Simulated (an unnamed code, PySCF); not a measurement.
# AlSnH3O3Cl4: results and run times by method

AlSnH3O3Cl4 has 12 atoms, and is taken here as neutral and with spin multiplicity 1.

Neighbour distances include: Sn–Cl 2.32 to 2.63 Å, Sn–O 2.08 Å, Al–Cl 2.28 Å, Al–O 1.70 to 1.85 Å. Single points, run with the unnamed code. Settings: def2-TZVPP; core potential.

| Method | Energy (hartree) | Dipole (D) | Wall time | Hardware | Notes |
| --- | --- | --- | --- | --- | --- |
| LDA | −2516.64291 | 1.41 | 3.3 s | 8 threads, Arm Neoverse V1 | also forces |
| PBE-D4 | −2524.46069 | 1.40 | 4.8 s | 8 threads, Arm Neoverse V1 | also forces |
| B97M-V | −2524.97912 | 1.44 | 18 s | 8 threads, Arm Neoverse V1 | also forces |
| r²SCAN-D4 | −2525.41568 | 1.46 | 10 s | 8 threads, Arm Neoverse V1 | also forces |
| B3LYP-D4 | −2525.74921 | 1.37 | 13 s | 8 threads, Arm Neoverse V1 | also forces |
| PBE0-D4 | −2524.63571 | 1.40 | 14 s | 8 threads, Arm Neoverse V1 | also forces |
| ωB97M-V | −2525.37232 | 1.38 | 27 s | 8 threads, Arm Neoverse V1 | also forces |
| PBE-QIDH | −2523.98445 | – | 16 s | 8 threads, Arm Neoverse V1 |  |
| MP2 | −2522.04380 | – | 10 s | 8 threads, Arm Neoverse V1 |  |
| CCSD(T) | −2522.17270 | – | 26 s | 1 × NVIDIA H100 + 2 threads, AMD EPYC 7R13 (Zen 3) |  |

On like hardware and at like settings, r²SCAN-D4 took about 2.1 times as long as PBE-D4, and ωB97M-V about 5.7 times. No ratio to PBE-D4 is drawn for PBE-QIDH, MP2 or CCSD(T), since the runs differ in hardware or settings.

Neighbour distances include: Sn–Cl 2.32 to 2.63 Å, Sn–O 2.08 Å, Al–Cl 2.28 Å, Al–O 1.70 to 1.85 Å. Single points, computed with PySCF 2.14.0. Settings: density fitting; core potential. Each run used 4 threads of an AMD EPYC 9R45 (Zen 5).

| Method | Basis | Energy (hartree) | Correlation energy (hartree) | HOMO–LUMO gap (eV) | Dipole (D) | Notes |
| --- | --- | --- | --- | --- | --- | --- |
| PBE-D4 | def2-TZVPP (395 functions) | −2524.46082 | – | 2.91 | 1.41 |  |
| r²SCAN-D4 | def2-TZVPP (395 functions) | −2525.41602 | – | 3.41 | 1.47 |  |
| PBE0-D4 | def2-TZVPP (395 functions) | −2524.63576 | – | 5.43 | 1.41 |  |
| B2PLYP | def2-TZVPP (395 functions) | −2524.59401 | – | – | – | 32 frozen orbitals |
| MP2 | def2-TZVPP (395 functions) | −2522.04335 | −1.87382 | – | – | 32 frozen orbitals |
| CCSD(T) | def2-SVP (173 functions) | −2520.50523 | −1.35324 | – | – | 32 frozen orbitals |

The CCSD(T)/def2-SVP run was launched with `python input.py`.

Times are wall-clock times, each measured once on a host shared with other jobs, which makes it rough. Other jobs may have used the GPU too. The unnamed code was a development build of December 2026, and later builds may differ in speed. Unless noted, its times include a search for a lower state from other starts. The results hold for the settings shown, and need not be converged.
